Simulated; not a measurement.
The cost of calculations on BSiHOF

BSiHOF (SMILES [O-]B[Si]F) has 5 atoms, and is taken here with a charge of −1 and with spin multiplicity 3, which need not be its ground state. A run at the r²SCAN-D4/def2-SVPD level (98 basis functions) took 2.1 s, on 1 thread of an Intel Xeon 6975P-C (Granite Rapids).

Neighbour distances: Si–F 1.77 Å, B–Si 1.97 Å, B–O 1.26 Å, B–H 1.25 Å. Single points, computed with an electronic-structure code. Settings: unrestricted. Each run used 1 thread of an Intel Xeon 6975P-C (Granite Rapids).

Method     Basis                     Energy (hartree)  Wall time  Notes
r²SCAN-D4  def2-SVPD (98 functions)  −489.72702        2.1 s      no search from other starts
HF         STO-3G (25 functions)     −482.24157        0.14 s

No cost ratio is given, since the runs differ in settings. The highest filled level lies above zero in at least one run, where the extra charge is then held only by the finite basis.

The r²SCAN-D4/def2-SVPD run was launched with:
    dft run input.yaml --threads 1 --pin off --max-ram 2610MiB --events-out events.jsonl --progress --plain --runs-dir runs

Each time is the wall time of a single run on a host shared with other jobs, which makes it rough. The times of the program are those of a development build of December 2026. Unless noted, its times include a search for a lower state from other starts. Results belong to these settings; their convergence is not shown here.
